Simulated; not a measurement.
SnHSCl2 at 11 levels of theory: results, times and hardware

SnHSCl2 (SMILES [SH][Sn]([Cl])[Cl]) has 5 atoms, and is taken here as neutral and with spin multiplicity 2. A run at the CCSD(T)/def2-TZVPP level (190 basis functions) took 4.2 min, on 4 threads of an Arm Neoverse V2. Every run below took under five minutes.

Neighbour distances: Sn–Cl 2.34 to 2.35 Å, Sn–S 2.42 Å, S–H 1.35 Å. Single points, computed with an electronic-structure code. Settings: unrestricted; core potential. Each one ran with 4 threads of an Arm Neoverse V2.

Method     Basis                       Energy (hartree)  Correlation energy (hartree)  Dipole (D)  Wall time  Notes
LDA        def2-TZVPP (190 functions)  −1528.96320       –                             –           1.6 s
revPBE-D4  def2-TZVPP (190 functions)  −1533.46560       –                             –           2.8 s
B97M-V     def2-TZVPP (190 functions)  −1533.30469       –                             –           12 s
r²SCAN-D4  def2-TZVPP (190 functions)  −1533.64267       –                             2.39        7.5 s      also forces
HSE06-D4   def2-TZVPP (190 functions)  −1533.19088       –                             –           6.0 s
PBE0-D4    def2-TZVPP (190 functions)  −1533.21481       –                             –           5.5 s
ωB97X-V    def2-TZVPP (190 functions)  −1533.42042       –                             –           11 s
PBE-QIDH   def2-TZVPP (190 functions)  −1532.75516       –                             –           6.0 s      19 frozen orbitals
MP2        def2-QZVPP (322 functions)  −1531.77405       −1.11502                      –           14 s       19 frozen orbitals
RPA@PBE    def2-TZVPP (190 functions)  −1531.88863       −1.33580                      –           6.5 s      19 frozen orbitals
CCSD(T)    def2-TZVPP (190 functions)  −1531.54383       −0.92427                      –           4.2 min    19 frozen orbitals

No ratio to LDA/def2-TZVPP is drawn for the higher levels, because of different settings or searches for a lower state.

The CCSD(T)/def2-TZVPP run was launched with:
    dft run in.yaml --threads 4 --pin off --events-out ev --progress --plain --max-ram 10444MiB

Each time is the wall time of a single run on a host shared with other jobs, which makes it rough. The times of the program are those of a development build of December 2026. Unless noted, its times include a search for a lower state from other starts. Results belong to these settings; their convergence is not shown here.
